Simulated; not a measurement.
# How long does r²SCAN take for OsAl2?

The system is a crystal of composition OsAl2. A relaxation of cell and atoms at the r²SCAN+rVV10 level (3 atoms, 12×12×4 k mesh) took 31 s, on 2 threads of an Arm Neoverse V1. Every run below took under five minutes.

Starting cell: 3 atoms, space group P-6m2, edges of 2.877, 2.877 and 6.516 Å, angles of 90°, 90° and 120°, 15.57 Å³ per atom. Relaxation of cell and atoms, run with an electronic-structure code. Further output: fields on a grid. Settings: plane waves to 500 eV with PAW; a 12×12×4 k mesh; no spin polarisation. r²SCAN+rVV10 took 31 s on 2 threads of an Arm Neoverse V1. Result: relaxed volume 15.52 Å³/atom, no gap.

Starting cell: 6 atoms, space group P1, edges of 5.720, 2.882 and 6.425 Å, angles of 89.3°, 90.2° and 120.8°, 15.17 Å³ per atom. Relaxation of cell and atoms, run with an electronic-structure code. Settings: plane waves to 420 eV with PAW; an 8×8×4 k mesh; no spin polarisation. PBEsol took 4.4 min on 2 threads of an Arm Neoverse V1. Result: relaxed volume 14.95 Å³/atom, no gap.

The r²SCAN+rVV10 run was launched with `dft run input.yaml --threads 2 --pin off --max-ram 2211MiB --backend cpu --events-out ev --progress --plain --runs-dir out`.

Times are wall-clock times, each measured once on a shared host, where other jobs can slow it. The times of the program are those of a development build of December 2026. The results hold for the settings shown, and need not be converged.
